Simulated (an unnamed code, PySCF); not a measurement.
# CH3BrClSi at 3 levels of theory: results, times and hardware

CH3BrClSi (SMILES ClC[SiH]Br) has 7 atoms, and is taken here as neutral and with spin multiplicity 2.

Neighbour distances include: Si–Br 2.23 Å, C–Cl 1.80 Å, Si–C 1.90 Å, Si–H 1.45 Å. Single points, run with the unnamed code. Settings: unrestricted. Each run used 2 threads of an Arm Neoverse V2.

| Method | Basis | Energy (hartree) | Wall time | Notes |
| --- | --- | --- | --- | --- |
| r²SCAN-D4 | def2-SVP (97 functions) | −3363.09506 | 2.7 s | no search from other starts |
| HF | STO-3G (44 functions) | −3324.01525 | 0.24 s |  |

No ratio is drawn from the two times, since the runs differ in settings.

Another geometry was used too. Neighbour distances include: Si–Br 2.24 Å, C–Cl 1.79 Å, Si–C 1.91 Å, Si–H 1.46 Å. Single point, run with PySCF 2.14.0 (with in-house routines). Settings: def2-TZVP (171 functions); unrestricted; density fitting; ωB97X-D3(BJ). Result: energy −3363.76516 hartree, dipole 0.47 D.

The r²SCAN-D4/def2-SVP run was launched with `dft run input.yaml --threads 2 --pin off --max-ram 4350MiB --events-out events.jsonl --progress --plain --runs-dir runs`.

Times are wall-clock times, each measured once on a host shared with other jobs, which makes it rough. The unnamed code was a development build of December 2026, and later builds may differ in speed. Unless noted, its times include a search for a lower state from other starts. The results hold for the settings shown, and need not be converged.
